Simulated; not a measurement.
# C2H2N2O2 at 5 levels of theory: results, times and hardware

C2H2N2O2 (SMILES N=C=O.N=C=O) has 8 atoms, and is taken here as neutral and with spin multiplicity 1. A geometry optimisation at the B3LYP-D4/def2-TZVPP level (214 basis functions) took 31 s, on 4 threads of an Arm Neoverse V1. Every run below took under a minute.

Neighbour distances at the start: C–O 1.18 Å, C–N 1.22 Å, N–H 1.02 Å. No bond of normal length joins CHNO and CHNO, which come within 2.83 Å. Geometry optimisations, run with an electronic-structure code.

| Method | Basis | Energy (hartree) | Dipole (D) | Wall time | Hardware |
| --- | --- | --- | --- | --- | --- |
| PBE-D4 | def2-SVP (94 functions) | −336.76910 | 0.01 | 28 s | 4 threads, Arm Neoverse N1 |
| r²SCAN-D4 | def2-TZVPP (214 functions) | −337.35085 | 0.00 | 34 s | 4 threads, Arm Neoverse V1 |
| HF | 6-31G* (94 functions) | −335.52849 | 0.00 | 11 s | 4 threads, Arm Neoverse N1 |
| B3LYP-D4 | def2-TZVPP (214 functions) | −337.52950 | 0.00 | 31 s | 4 threads, Arm Neoverse V1 |
| PBE0-D4 | def2-TZVPP (214 functions) | −337.14559 | 0.00 | 41 s | 4 threads, Intel Xeon at 2.7 GHz |

No ratio to PBE-D4/def2-SVP is drawn for r²SCAN-D4/def2-TZVPP, B3LYP-D4/def2-TZVPP or PBE0-D4/def2-TZVPP, since the runs differ in hardware and settings.

The B3LYP-D4/def2-TZVPP run was launched with `dft run input.yaml --threads 4 --pin off --max-ram 10240MiB --backend cpu --events-out ev --progress --plain --runs-dir out`.

Times are wall-clock times, each measured once on a shared host, where other jobs can slow it. The program was a development build of December 2026, and later builds may differ in speed. Unless noted, its times include a search for a lower state from other starts. Results belong to these settings; their convergence is not shown here.
